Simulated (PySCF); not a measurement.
# Timings for C6H5FN2: PBE and PBE0

C6H5FN2 (SMILES N#CC(C#N)C1(F)CC1) has 14 atoms, and is taken here as neutral and with spin multiplicity 1. An NMR calculation at the PBE0/pcSseg-1 level (178 basis functions) needed 19 s in PySCF, on 1 thread of an Arm Neoverse V2. Every run below took under five minutes.

Neighbour distances: C–F 1.37 Å, C–N 1.14 Å, C–C 1.45 to 1.53 Å, C–H 1.08 to 1.10 Å. NMR calculations with field gradients, computed with PySCF 2.14.0 (with in-house routines). Settings: density fitting. Hardware for each run: 1 thread of an Arm Neoverse V2.

| Method | Basis | Mean C shielding (ppm) | Mean H shielding (ppm) | HOMO–LUMO gap (eV) | Wall time |
| --- | --- | --- | --- | --- | --- |
| PBE | ANO-RCC-VDZP (151 functions) | 128.6 | 29.73 | 6.11 | 88 s |
| PBE0 | pcSseg-1 (178 functions) | 125.3 | 29.75 | 8.62 | 19 s |

No ratio is drawn from the two times, since the runs differ in settings.

Each time is the wall time of a single run on a host shared with other jobs, which makes it rough. Results belong to these settings; their convergence is not shown here.
